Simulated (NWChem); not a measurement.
# How long does M06-2X take for C2H6OSSi?

C2H6OSSi has 11 atoms, and is taken here as neutral and with spin multiplicity 1. A run at the M06-2X-D3(0)/cc-pVDZ level needed 68 s in NWChem, on 1 thread of an Intel Xeon Platinum 8488C (Sapphire Rapids). Every run below took under five minutes.

Neighbour distances include: Si–S 2.14 Å, C–O 1.16 Å, C–C 1.31 Å, S–H 1.34 Å. No bond of normal length joins SiH4S and C2H2O, which come within 2.30 Å. Single point, computed with NWChem 7.3.0. Settings: cc-pVDZ. M06-2X-D3(0) took 68 s on 1 thread of an Intel Xeon Platinum 8488C (Sapphire Rapids). Result: energy −842.59451 hartree.

Another geometry was used too. Neighbour distances include: Si–S 2.14 Å, C–O 1.16 Å, C–C 1.31 Å, S–H 1.34 Å. No bond of normal length joins C2H2O and SiH4S, which come within 2.56 Å. Single point, run with NWChem 7.3.0. Settings: pcseg-1. B97-D took 15 s on 1 thread of an AMD EPYC 9R45 (Zen 5). Result: energy −842.56452 hartree.

The M06-2X-D3(0)/cc-pVDZ run was launched with `nwchem c2h6ossi.nw > c2h6ossi.out`.

Times are wall-clock times, each measured once on a shared host, where other jobs can slow it. Results belong to these settings; their convergence is not shown here.
